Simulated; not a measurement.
# Timings for SiPH5S: r²SCAN, CCSD(T) and more

SiPH5S (SMILES [SiH3]PS) has 8 atoms, and is taken here as neutral and with spin multiplicity 1. A run at the CCSD(T)/def2-TZVP level (141 basis functions) took 8.4 s, on 1 thread of an Intel Xeon 6975P-C (Granite Rapids).

Neighbour distances include: P–S 2.09 Å, Si–P 2.25 Å, S–H 1.33 Å, P–H 1.39 Å. Single points, computed with an electronic-structure code. Each run used 1 thread of an Intel Xeon 6975P-C (Granite Rapids).

| Method | Basis | Energy (hartree) | HOMO–LUMO gap (eV) | Wall time | Notes |
| --- | --- | --- | --- | --- | --- |
| r²SCAN-D4 | def2-SVP (79 functions) | −1031.63954 | 5.38 | 1.1 s | no search from other starts |
| HF | STO-3G (32 functions) | −1018.60826 | – | 0.12 s |  |

No ratio is drawn from the two times, since the runs differ in settings.

Another geometry was used too. Neighbour distances include: P–S 2.16 Å, Si–P 2.27 Å, S–H 1.35 Å, P–H 1.43 Å. Single point, computed with an electronic-structure code. Settings: def2-TZVP (141 functions). CCSD(T) (15 frozen orbitals) took 8.4 s on 1 thread of an Intel Xeon 6975P-C (Granite Rapids). Result: energy −1030.67898 hartree, correlation energy −0.52331 hartree.

The CCSD(T)/def2-TZVP run was launched with `dft run input.yaml --threads 1 --pin off --max-ram 2610MiB --events-out events.jsonl --progress --plain --runs-dir runs`.

Each time is the wall time of a single run on a host shared with other jobs, which makes it rough. The program was a development build of December 2026, and later builds may differ in speed. Unless noted, its times include a search for a lower state from other starts. The results hold for the settings shown, and need not be converged.
